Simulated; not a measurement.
# Timings for LiSiH2Se: PBE, CCSD(T) and more

LiSiH2Se has 5 atoms, and is taken here as neutral and with spin multiplicity 2. A run at the CCSD(T)/def2-TZVPP level (137 basis functions) took 21 s, on 2 threads of an AMD EPYC 9R45 (Zen 5). Every run below took under a minute.

Neighbour distances include: Si–Se 2.21 Å, Li–Se 2.33 Å, Li–Si 2.54 Å, Si–H 1.50 to 1.55 Å. Single points, computed with an electronic-structure code. Settings: def2-TZVPP (137 functions); unrestricted. Each one ran with 2 threads of an AMD EPYC 9R45 (Zen 5).

| Method | Energy (hartree) | Correlation energy (hartree) | Wall time | Notes |
| --- | --- | --- | --- | --- |
| PBE-D4 | −2699.28052 | – | 0.90 s |  |
| r²SCAN-D4 | −2699.77333 | – | 1.9 s |  |
| B3LYP-D4 | −2699.88311 | – | 1.4 s |  |
| PBE0-D4 | −2699.39050 | – | 1.2 s |  |
| ωB97M-V | −2699.63974 | – | 4.4 s |  |
| CCSD(T) | −2697.90752 | −0.46309 | 21 s | 14 frozen orbitals |

No ratio to PBE-D4 is drawn for the higher levels, because of different settings or searches for a lower state.

The CCSD(T) run was launched with `dft run in.yaml --threads 2 --pin off --events-out ev --progress --plain --max-ram 4352MiB`.

Each time is the wall time of a single run on a shared host, where other jobs can slow it. The program was a development build of December 2026, and later builds may differ in speed. Unless noted, its times include a search for a lower state from other starts. The results hold for the settings shown, and need not be converged.
